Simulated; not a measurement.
# C5H9BSi: results and run times by method

C5H9BSi (SMILES CC1=CC=C([SiH3])B1) has 16 atoms, and is taken here as neutral and with spin multiplicity 1. A run at the CCSD(T)/def2-SVP level (147 basis functions) finished in 70 s, on 2 threads of an Arm Neoverse V1. Every run below took under five minutes.

Neighbour distances include: Si–C 1.86 Å, C–C 1.36 to 1.51 Å, B–C 1.59 to 1.60 Å, Si–H 1.51 Å. Single points, computed with an electronic-structure code. Each one ran with 2 threads of an Arm Neoverse V1.

| Method | Basis | Energy (hartree) | Correlation energy (hartree) | Wall time | Notes |
| --- | --- | --- | --- | --- | --- |
| MP2 | def2-TZVPP (354 functions) | −509.24878 | −1.01729 | 27 s | 11 frozen orbitals |
| CCSD(T) | def2-SVP (147 functions) | −508.84245 | −0.94740 | 70 s | 11 frozen orbitals |

No ratio is drawn from the two times, since the runs differ in settings.

Another geometry was used too. Neighbour distances include: Si–C 1.87 Å, C–C 1.34 to 1.49 Å, B–C 1.58 to 1.59 Å, Si–H 1.47 Å. Single point, run with an electronic-structure code. Settings: def2-SVP (147 functions); no search from other starts. r²SCAN-D4 took 4.5 s on 2 threads of an Arm Neoverse V1. Result: energy −509.80571 hartree, HOMO–LUMO gap 1.79 eV.

The CCSD(T)/def2-SVP run was launched with `dft run input.yaml --threads 2 --pin off --max-ram 5220MiB --events-out events.jsonl --progress --plain --runs-dir runs`.

Each time is the wall time of a single run on a shared host, where other jobs can slow it. The program was a development build of December 2026, and later builds may differ in speed. Unless noted, its times include a search for a lower state from other starts. Results belong to these settings; their convergence is not shown here.
